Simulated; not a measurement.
# The cost of calculations on AlSi2NH

AlSi2NH has 5 atoms, and is taken here with a charge of −1 and with spin multiplicity 1. A run at the r²SCAN-D4/def2-SVPD level (100 basis functions) finished in 2.6 s, on 1 thread of an Intel Xeon at 2.7 GHz. Every run below took under ten seconds.

Neighbour distances: Si–Si 2.30 Å, Al–Si 2.32 to 2.71 Å, Si–N 1.58 Å. No bond of normal length joins AlSi2N and H, which come within 1.94 Å. Single points, computed with an electronic-structure code. Each run used 1 thread of an Intel Xeon at 2.7 GHz.

| Method | Basis | Energy (hartree) | HOMO–LUMO gap (eV) | Wall time | Notes |
| --- | --- | --- | --- | --- | --- |
| r²SCAN-D4 | def2-SVPD (100 functions) | −876.30437 | 1.35 | 2.6 s | no search from other starts |
| HF | STO-3G (33 functions) | −864.03793 | – | 0.30 s |  |

No cost ratio is given, since the runs differ in settings.

The r²SCAN-D4/def2-SVPD run was launched with `dft run input.yaml --threads 1 --pin off --max-ram 2610MiB --events-out events.jsonl --progress --plain --runs-dir runs`.

Each time is the wall time of a single run on a host shared with other jobs, which makes it rough. The times of the program are those of a development build of December 2026. Unless noted, its times include a search for a lower state from other starts. The results hold for the settings shown, and need not be converged.
